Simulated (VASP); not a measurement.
# The cost of calculations on Ga4Sb3As

The system is an interface cell of composition Ga4Sb3As. A run at the HSE06 level (8 atoms, 4×4×1 k mesh) took 48 min in VASP, with 1 MPI rank on an Intel Xeon.

Cell: 8 atoms, edges of 4.002, 4.002 and 12.622 Å, angles of 90°. Single points with forces and stress, computed with VASP 6.6.1. Settings: plane waves to 400 eV with PAW (As, Ga_d, Sb); no spin polarisation.

| Method | k mesh | Gap (eV) | Largest force (eV/Å) | Wall time | Hardware | Notes |
| --- | --- | --- | --- | --- | --- | --- |
| PBEsol | 6×6×2 | none | 0.005 | 1.9 min | 1 MPI rank, Intel Xeon (Emerald Rapids) |  |
| HSE06 | 4×4×1 | 0.58 | 0.112 | 48 min | 1 MPI rank, Intel Xeon | also fields on a grid |

No cost ratio is given, since the runs differ in hardware and settings. The time of HSE06 includes a first step with PBE, which took 34 s.

Each step of the HSE06 run was launched with `mpirun -np 1 vasp_std > vasp.out`.

Each time is the wall time of a single run on a host shared with other jobs, which makes it rough. Gaps lie between the cell's highest filled and lowest empty level on the k mesh. Results belong to these settings; their convergence is not shown here.
